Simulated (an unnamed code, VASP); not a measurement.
# The cost of calculations on Ga3NO3

The system is a periodic cell of composition Ga3NO3. A run at the r²SCAN level (28 atoms, 4×4×2 k mesh) finished in 76 s in the unnamed code, on 1 thread of an Intel Xeon Platinum 8488C (Sapphire Rapids).

Cell: 28 atoms, space group C2/m, edges of 5.954, 5.954 and 10.354 Å, angles of 107°, 107° and 59.6°, 10.64 Å³ per atom. Single points with forces, stress, populations and field gradients, run with the unnamed code. Settings: a 4×4×2 k mesh; no spin polarisation. Hardware for each run: 1 thread of an Intel Xeon Platinum 8488C (Sapphire Rapids).

| Method | Basis | Gap (eV) | Pressure (GPa) | Largest force (eV/Å) | Wall time |
| --- | --- | --- | --- | --- | --- |
| PBE | PAW, 420 eV | 1.50 | 0.3 | 0.208 | 42 s |
| r²SCAN | PAW, 500 eV | 2.01 | −7.7 | 0.322 | 76 s |

No cost ratio is given, since the runs differ in settings.

The cell is the same as above. Single point with forces, stress and field gradients, run with VASP 6.6.1. Settings: plane waves to 580 eV with PAW (Ga_d, N, O); a 4×4×2 k mesh; no spin polarisation. r²SCAN result: gap 2.00 eV, pressure −6.5 GPa, largest force 0.303 eV/Å.

The r²SCAN (unnamed code) run was launched with `dft run input.yaml --threads 1 --pin off --max-ram 2560MiB --backend cpu --events-out ev --progress --plain --runs-dir out`.

Each time is the wall time of a single run on a shared host, where other jobs can slow it. The times of the unnamed code are those of a development build of December 2026. Gaps are read on the k mesh, which can miss the band edges. Results belong to these settings; their convergence is not shown here.
